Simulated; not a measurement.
# What HF and r²SCAN cost for CHClFGe

CHClFGe (SMILES F[CH]=[Ge+][Cl]) has 5 atoms, and is taken here with a charge of +1 and with spin multiplicity 1. A run at the r²SCAN-D4/def2-SVP level (83 basis functions) took 2.1 s, on 1 thread of an Intel Xeon Platinum 8259CL (Cascade Lake).

Neighbour distances: Ge–Cl 2.05 Å, Ge–C 2.08 Å, C–F 1.29 Å, C–H 1.11 Å. Single points, run with an electronic-structure code. Each run used 1 thread of an Intel Xeon Platinum 8259CL (Cascade Lake).

| Method | Basis | Energy (hartree) | HOMO–LUMO gap (eV) | Wall time | Notes |
| --- | --- | --- | --- | --- | --- |
| r²SCAN-D4 | def2-SVP (83 functions) | −2674.77852 | 2.13 | 2.1 s | no search from other starts |
| HF | STO-3G (38 functions) | −2642.08572 | – | 0.40 s |  |

No cost ratio is given, since the runs differ in settings.

The r²SCAN-D4/def2-SVP run was launched with `dft run input.yaml --threads 1 --pin off --max-ram 2610MiB --events-out events.jsonl --progress --plain --runs-dir runs`.

Times are wall-clock times, each measured once on a shared host, where other jobs can slow it. The times of the program are those of a development build of December 2026. Unless noted, its times include a search for a lower state from other starts. The results hold for the settings shown, and need not be converged.
